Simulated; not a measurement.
# AsF at 12 levels of theory: results, times and hardware

AsF has 2 atoms, and is taken here with a charge of +1 and with spin multiplicity 4, which need not be its ground state. A run at the CCSDT(Q)/cc-pVDZ level (41 basis functions) finished in 11 s, on 1 thread of an Arm Neoverse V1.

Neighbour distances: As–F 1.74 Å. Single points, run with an electronic-structure code. Settings: cc-pVDZ (41 functions). Each one ran with 1 thread of an Arm Neoverse V1.

| Method | Energy (hartree) | Correlation energy (hartree) | Wall time | Notes |
| --- | --- | --- | --- | --- |
| PBE | −2334.71911 | – | 2.0 s | unrestricted |
| r²SCAN | −2335.09650 | – | 5.5 s | unrestricted |
| HF | −2333.14497 | – | 1.1 s | unrestricted |
| B3LYP | −2335.18126 | – | 1.4 s | unrestricted |
| PBE0 | −2334.78140 | – | 1.6 s | unrestricted |
| ωB97M-V | −2335.00094 | – | 6.0 s | unrestricted |
| B2PLYP | −2334.66101 | – | 5.5 s | 15 frozen orbitals; unrestricted |
| MP2 | −2333.39114 | −0.24618 | 0.45 s | no frozen orbitals; unrestricted; no search from other starts |
| RPA@PBE | −2333.49408 | −0.38264 | 3.1 s | 15 frozen orbitals; unrestricted |
| SC-NEVPT2(3,10) | −2333.37255 | – | 19 s | frozen core; restricted open-shell |
| CCSD(T) | −2333.39192 | −0.24695 | 3.2 s | 15 frozen orbitals; unrestricted |
| CCSDT(Q) | −2333.39354 | −0.24857 | 11 s | 15 frozen orbitals; unrestricted |

No ratio to PBE is drawn for the higher levels, because of different settings or searches for a lower state. CCSDT(Q) lies 1.62 millihartree below CCSD(T).

The CCSDT(Q) run was launched with `dft run in.yaml --threads 1 --pin off --events-out ev --progress --plain --max-ram 2393MiB`.

Each time is the wall time of a single run on a shared host, where other jobs can slow it. The times of the program are those of a development build of December 2026. Unless noted, its times include a search for a lower state from other starts. The results hold for the settings shown, and need not be converged.
